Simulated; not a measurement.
# How long does CCSD(T) take for C3FZn?

C3FZn has 5 atoms, and is taken here with a charge of −1 and with spin multiplicity 3, which need not be its ground state. A run at the CCSD(T)/def2-SVPD level (117 basis functions) finished in 27 s, on 2 threads of an Arm Neoverse V2. Every run below took under a minute.

Neighbour distances: Zn–F 1.79 Å, Zn–C 1.81 Å, C–C 1.30 to 1.31 Å. Single points, computed with an electronic-structure code. Settings: unrestricted. Each run used 2 threads of an Arm Neoverse V2.
- PBE0 (def2-TZVPD, 202 functions; also forces): 9.0 s; energy −1993.05962 hartree
- MP2 (def2-TZVPPD, 218 functions; 9 frozen orbitals): 28 s; energy −1992.32634 hartree, correlation energy −1.48470 hartree
- CCSD(T) (def2-SVPD, 117 functions; 9 frozen orbitals): 27 s; energy −1991.31640 hartree, correlation energy −0.95825 hartree

No ratio to PBE0/def2-TZVPD is drawn for MP2/def2-TZVPPD or CCSD(T)/def2-SVPD, since the runs differ in settings. ⟨S²⟩ of the unrestricted determinant reaches 2.25, against 2.00 for a pure spin state.

The CCSD(T)/def2-SVPD run was launched with `dft run input.yaml --threads 2 --pin off --max-ram 4350MiB --events-out events.jsonl --progress --plain --runs-dir runs`.

Times are wall-clock times, each measured once on a shared host, where other jobs can slow it. The program was a development build of December 2026, and later builds may differ in speed. Unless noted, its times include a search for a lower state from other starts. Results belong to these settings; their convergence is not shown here.
